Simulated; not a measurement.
GeSiH5OCl at 3 levels of theory: results, times and hardware

GeSiH5OCl (SMILES [OH][GeH2][SiH2]Cl) has 9 atoms, and is taken here as neutral and with spin multiplicity 1. A run at the CCSD(T)/def2-SVP level (107 basis functions) took 20 s, on 2 threads of an AMD EPYC (Zen 3). Every run below took under a minute.

Neighbour distances include: Ge–Si 2.39 Å, Ge–O 1.81 Å, Si–Cl 2.09 Å, Ge–H 1.56 Å. Single points, computed with an electronic-structure code. Each one ran with 2 threads of an AMD EPYC (Zen 3).

Method   Basis                       Energy (hartree)  Correlation energy (hartree)  Wall time  Notes
MP2      def2-TZVPP (233 functions)  −2902.51684       −0.81357                      15 s       20 frozen orbitals
CCSD(T)  def2-SVP (107 functions)    −2901.78216       −0.70721                      20 s       20 frozen orbitals

No ratio is drawn from the two times, since the runs differ in settings.

Another geometry was used too. Neighbour distances include: Ge–Si 2.34 Å, Ge–O 1.76 Å, Si–Cl 2.01 Å, Ge–H 1.53 Å. Single point, run with an electronic-structure code. Settings: def2-SVP (107 functions); no search from other starts. r²SCAN-D4 took 3.9 s on 2 threads of an AMD EPYC (Zen 3). Result: energy −2904.32496 hartree, HOMO–LUMO gap 5.73 eV.

The CCSD(T)/def2-SVP run was launched with:
    dft run input.yaml --threads 2 --pin off --max-ram 5220MiB --events-out events.jsonl --progress --plain --runs-dir runs

Each time is the wall time of a single run on a host shared with other jobs, which makes it rough. The program was a development build of December 2026, and later builds may differ in speed. Unless noted, its times include a search for a lower state from other starts. The results hold for the settings shown, and need not be converged.
